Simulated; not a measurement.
C2H2LiP: results and run times by method

C2H2LiP (SMILES [Li][P+]#C[CH2]) has 6 atoms, and is taken here with a charge of +1 and with spin multiplicity 2. A run at the r²SCAN-D4/def2-SVP level (65 basis functions) took 1.7 s, on 2 threads of an Arm Neoverse V2. Every run below took under ten seconds.

Neighbour distances: C–P 1.60 Å, Li–P 2.42 Å, C–C 1.31 Å, C–H 1.08 Å. Single points, computed with an electronic-structure code. Settings: unrestricted. Each one ran with 2 threads of an Arm Neoverse V2.

Method     Basis                    Energy (hartree)  Wall time  Notes
r²SCAN-D4  def2-SVP (65 functions)  −425.75044        1.7 s      no search from other starts
HF         STO-3G (26 functions)    −420.02848        0.14 s

No ratio is drawn from the two times, since the runs differ in settings. ⟨S²⟩ of the unrestricted determinant reaches 1.58, against 0.75 for a pure spin state.

The r²SCAN-D4/def2-SVP run was launched with:
    dft run input.yaml --threads 2 --pin off --max-ram 4350MiB --events-out events.jsonl --progress --plain --runs-dir runs

Each time is the wall time of a single run on a shared host, where other jobs can slow it. The program was a development build of December 2026, and later builds may differ in speed. Unless noted, its times include a search for a lower state from other starts. Results belong to these settings; their convergence is not shown here.
